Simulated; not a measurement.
# The cost of calculations on C2H20AlNSi9

C2H20AlNSi9 has 33 atoms, and is taken here as neutral and with spin multiplicity 1. A run at the CCSD(T)/def2-SVP level (269 basis functions) took 9.6 s, on one NVIDIA H100 GPU and 11 threads of an AMD EPYC 7R13 (Zen 3).

Neighbour distances include: Si–Si 2.35 to 2.39 Å, Si–N 1.75 Å, Al–N 1.80 Å, Al–C 1.95 Å. Single points, run with an electronic-structure code. Each one ran with one NVIDIA H100 GPU and 11 threads of an AMD EPYC 7R13 (Zen 3).

| Method | Basis | Energy (hartree) | Dipole (D) | Wall time | Notes |
| --- | --- | --- | --- | --- | --- |
| LDA | def2-TZVPP | −2978.41436 | 2.00 | 5.1 s | also forces |
| PBE-D4 | def2-TZVPP | −2989.54397 | 2.05 | 4.6 s | also forces |
| B97M-V | def2-TZVPP | −2990.45765 | 2.21 | 8.3 s | also forces |
| r²SCAN-D4 | def2-TZVPP | −2990.84124 | 2.05 | 5.1 s | also forces |
| B3LYP-D4 | def2-TZVPP | −2991.44754 | 1.99 | 5.8 s | also forces |
| PBE0-D4 | def2-TZVPP | −2989.84576 | 2.01 | 6.9 s | also forces |
| ωB97M-V | def2-TZVPP | −2990.85579 | 1.99 | 8.5 s | also forces |
| PBE-QIDH | def2-TZVPP | −2988.91481 | – | 7.0 s |  |
| MP2 | def2-TZVPP | −2986.14774 | – | 5.4 s |  |
| CCSD(T) | def2-SVP (269 functions) | −2984.89943 | – | 9.6 s |  |

No ratio to PBE-D4/def2-TZVPP is drawn for the higher levels, because of different settings or a GPU on a shared host.

Each time is the wall time of a single run on a host shared with other jobs, which makes it rough. Other jobs may have used the GPU too. The times of the program are those of a development build of December 2026. Unless noted, its times include a search for a lower state from other starts. Results belong to these settings; their convergence is not shown here.
